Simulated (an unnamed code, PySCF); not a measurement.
# The cost of calculations on C5H9F

C5H9F (SMILES CC(C)=C(C)F) has 15 atoms, and is taken here as neutral and with spin multiplicity 1. A run at the CCSD(T)/def2-SVP level (129 basis functions) needed 44 s in the unnamed code, on 2 threads of an Intel Xeon at 2.5 GHz (Skylake/Cascade Lake).

Neighbour distances: C–F 1.37 Å, C–C 1.33 to 1.50 Å, C–H 1.08 to 1.09 Å. TDDFT calculations with polarisability, run with PySCF 2.14.0 (with in-house routines). Settings: density fitting. Each one ran with 1 thread of an Arm Neoverse V2.
- PBE (3-21G, 72 functions; 1 singlet; continuum solvent, methanol): lowest singlet excitation 7.02 eV, HOMO–LUMO gap 5.40 eV
- PBE0 (def2-SVPD, 195 functions; 6 singlets and 2 triplets): lowest singlet excitation 6.09 eV, HOMO–LUMO gap 7.25 eV

Another geometry was used too. Neighbour distances: C–F 1.37 Å, C–C 1.34 to 1.51 Å, C–H 1.09 to 1.10 Å. Single points, run with the unnamed code. Each one ran with 2 threads of an Intel Xeon at 2.5 GHz (Skylake/Cascade Lake).
- MP2 (def2-TZVPP, 312 functions; 6 frozen orbitals): 23 s; energy −295.21750 hartree, correlation energy −1.09829 hartree
- CCSD(T) (def2-SVP, 129 functions; 6 frozen orbitals): 44 s; energy −294.75498 hartree, correlation energy −0.97301 hartree

No ratio is drawn from the two times, since the runs differ in settings.

Neighbour distances: C–F 1.37 Å, C–C 1.33 to 1.50 Å, C–H 1.08 to 1.09 Å. Single point, computed with the unnamed code. Settings: def2-SVP (129 functions); no search from other starts. r²SCAN-D4 took 3.9 s on 2 threads of an Intel Xeon at 2.5 GHz (Skylake/Cascade Lake). Result: energy −295.39113 hartree.

The CCSD(T)/def2-SVP run was launched with `dft run input.yaml --threads 2 --pin off --max-ram 4350MiB --events-out events.jsonl --progress --plain --runs-dir runs`.

Each time is the wall time of a single run on a shared host, where other jobs can slow it. The times of the unnamed code are those of a development build of December 2026. Unless noted, its times include a search for a lower state from other starts. Results belong to these settings; their convergence is not shown here.
